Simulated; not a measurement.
# Timings for C4: PBE, CCSD(T) and more

C4 has 4 atoms, and is taken here as neutral and with spin multiplicity 1. A run at the CCSD(T)/def2-TZVPP level (124 basis functions) took 2.0 s, on 4 threads of an Arm Neoverse V1, building on an earlier run. Every run below took under ten seconds.

Neighbour distances: C–C 1.46 to 1.51 Å. Single points, computed with an electronic-structure code. Each one ran with 4 threads of an Arm Neoverse V1.

| Method | Basis | Energy (hartree) | Correlation energy (hartree) | HOMO–LUMO gap (eV) | Wall time | Notes |
| --- | --- | --- | --- | --- | --- | --- |
| PBE-D4 | def2-TZVP (124 functions) | −151.93635 | – | 1.16 | 0.50 s | no search from other starts; started from an earlier run |
| revPBE-D4 | def2-TZVP (124 functions) | −152.10741 | – | 1.22 | 0.50 s | no search from other starts; started from an earlier run |
| r²SCAN-D4 | def2-TZVP (124 functions) | −152.03331 | – | 1.70 | 1.1 s | no search from other starts; started from an earlier run |
| HF | 6-31G (36 functions) | −151.01307 | – | 10.75 | 0.10 s | no search from other starts |
| PBE0-D4 | def2-TZVP (124 functions) | −151.93637 | – | 3.78 | 0.80 s | started from an earlier run |
| r²SCANh-D4 | def2-TZVP (124 functions) | −152.02336 | – | 2.66 | 1.2 s | no search from other starts; started from an earlier run |
| ωB97X-V | def2-TZVP (124 functions) | −152.08123 | – | 8.59 | 1.4 s | no search from other starts; started from an earlier run |
| B2PLYP | def2-TZVP (124 functions) | −151.99787 | – | – | 0.90 s | 4 frozen orbitals; no search from other starts; started from an earlier run |
| MP2 | def2-TZVP (124 functions) | −151.74592 | −0.55105 | – | 0.50 s | 4 frozen orbitals; no search from other starts; started from an earlier run |
| RPA@PBE | def2-TZVP (124 functions) | −152.03984 | −0.87852 | – | 1.1 s | 4 frozen orbitals; no search from other starts; started from an earlier run |
| CCSD(T) | def2-TZVPP (124 functions) | −151.79363 | −0.59876 | – | 2.0 s | 4 frozen orbitals; no search from other starts; started from an earlier run |

No ratio to PBE-D4/def2-TZVP is drawn for the higher levels, because of different settings or a start from an earlier run.

The CCSD(T)/def2-TZVPP run was launched with `dft run in.yaml --threads 4 --pin off --events-out ev --progress --plain --max-ram 3916MiB`.

Times are wall-clock times, each measured once on a shared host, where other jobs can slow it. The program was a development build of December 2026, and later builds may differ in speed. Unless noted, its times include a search for a lower state from other starts. Results belong to these settings; their convergence is not shown here.
